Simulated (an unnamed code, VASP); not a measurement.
# PbH2: results and run times by method

The system is a crystal of composition PbH2. A relaxation of cell and atoms at the r²SCAN level (3 atoms, 8×8×8 k mesh) finished in 37 s in the unnamed code, on 1 thread of a virtual AMD Turin (Zen 5).

Starting cell: 3 atoms, space group I4/mmm, edges of 3.017 Å, angles of 115.8°, 115.8° and 97.4°, 6.82 Å³ per atom. Relaxation of cell and atoms, run with the unnamed code. Settings: plane waves to 500 eV with PAW; an 8×8×8 k mesh; no spin polarisation. r²SCAN took 37 s on 1 thread of a virtual AMD Turin (Zen 5). Result: relaxed volume 14.74 Å³/atom, no gap.

Another cell: 3 atoms, space group I4/mmm, edges of 3.986 Å, angles of 119.3°, 119.3° and 91.2°, 15.08 Å³ per atom. Single point with forces and stress, run with VASP 6.6.1. Settings: plane waves to 500 eV with PAW (H, Pb_d); an 8×8×8 k mesh; no spin polarisation; PBE. Result: no gap, pressure −0.1 GPa.

A busy host probably lengthened the run of PBE.

The r²SCAN run was launched with `dft run input.yaml --threads 1 --pin off --max-ram 2560MiB --backend cpu --events-out ev --progress --plain --runs-dir out`.

Times are wall-clock times, each measured once on a shared host, where other jobs can slow it. The unnamed code was a development build of December 2026, and later builds may differ in speed. The results hold for the settings shown, and need not be converged.
